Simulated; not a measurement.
Timings for AuAg3: PBE, RPA@PBE and more

AuAg3 has 4 atoms, and is taken here as neutral and with spin multiplicity 3, which need not be its ground state. A run at the RPA@PBE/def2-TZVP level (160 basis functions) needed 10 s, on 4 threads of an Arm Neoverse V1, building on an earlier run. Every run below took under a minute.

Neighbour distances: Au–Ag 2.74 to 3.01 Å, Ag–Ag 2.74 Å. Single points, computed with an electronic-structure code. Settings: def2-TZVP (160 functions); unrestricted; no search from other starts; core potential; started from an earlier run. Hardware for each run: 4 threads of an Arm Neoverse V1.

Method      Energy (hartree)  Correlation energy (hartree)  Wall time  Notes
PBE-D4      −576.86879        –                             3.7 s
revPBE-D4   −577.05284        –                             4.0 s
r²SCAN-D4   −576.98565        –                             9.0 s
B3LYP-D4    −576.99539        –                             6.0 s
PBE0-D4     −576.75390        –                             7.0 s
r²SCAN0-D4  −576.79657        –                             13 s
B2PLYP      −576.13541        –                             9.0 s      no frozen orbitals
MP2         −575.06674        −1.88002                      4.8 s      no frozen orbitals
RPA@PBE     −575.51032        −2.42003                      10 s       no frozen orbitals

No ratio to PBE-D4 is drawn for the higher levels, because of a start from an earlier run.

The RPA@PBE run was launched with:
    dft run in.yaml --threads 4 --pin off --events-out ev --progress --plain --max-ram 3916MiB

Times are wall-clock times, each measured once on a host shared with other jobs, which makes it rough. The times of the program are those of a development build of December 2026. The results hold for the settings shown, and need not be converged.
